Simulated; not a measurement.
# Timings for In2H4F2: PBE, PBE0 and more

In2H4F2 has 8 atoms, and is taken here with a charge of −1 and with spin multiplicity 2. A run at the PBE0-D4/def2-TZVPD level (228 basis functions) needed 23 s, on 2 threads of an Arm Neoverse V1, building on an earlier run.

Neighbour distances: In–In 3.40 Å, In–F 2.16 Å, In–H 1.71 Å. Single points, computed with an electronic-structure code. Settings: def2-TZVPD (228 functions); unrestricted; no search from other starts; core potential; started from an earlier run. Each run used 2 threads of an Arm Neoverse V1.

| Method | Energy (hartree) | Wall time |
| --- | --- | --- |
| PBE-D4 | −582.34400 | 13 s |
| r²SCAN-D4 | −582.59803 | 25 s |
| PBE0-D4 | −582.33658 | 23 s |

No ratio to PBE-D4 is drawn for r²SCAN-D4 or PBE0-D4, because of a start from an earlier run. The highest filled level lies above zero in at least one run, where the extra charge is then held only by the finite basis.

The PBE0-D4 run was launched with `dft run in.yaml --threads 2 --pin off --events-out ev --progress --plain --max-ram 4352MiB`.

Each time is the wall time of a single run on a shared host, where other jobs can slow it. The program was a development build of December 2026, and later builds may differ in speed. Results belong to these settings; their convergence is not shown here.
